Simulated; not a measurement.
# How long does r²SCAN take for C2H6NaO2?

C2H6NaO2 has 11 atoms, and is taken here with a charge of +1 and with spin multiplicity 1. A run at the r²SCAN-D4/def2-SVP level (101 basis functions) needed 1.7 s, on 2 threads of an Arm Neoverse V2.

Neighbour distances: Na–O 1.91 Å, C–O 1.25 to 1.42 Å, O–H 0.97 Å, C–H 1.09 to 1.10 Å. No bond of normal length joins CH4O and CH2NaO, which come within 1.86 Å. Single points, computed with an electronic-structure code. Each one ran with 2 threads of an Arm Neoverse V2.
- r²SCAN-D4 (def2-SVP, 101 functions; no search from other starts): 1.7 s; energy −391.96640 hartree
- HF (STO-3G, 35 functions): 0.12 s; energy −385.74034 hartree

No ratio is drawn from the two times, since the runs differ in settings.

The r²SCAN-D4/def2-SVP run was launched with `dft run input.yaml --threads 2 --pin off --max-ram 4350MiB --events-out events.jsonl --progress --plain --runs-dir runs`.

Each time is the wall time of a single run on a host shared with other jobs, which makes it rough. The times of the program are those of a development build of December 2026. Unless noted, its times include a search for a lower state from other starts. Results belong to these settings; their convergence is not shown here.
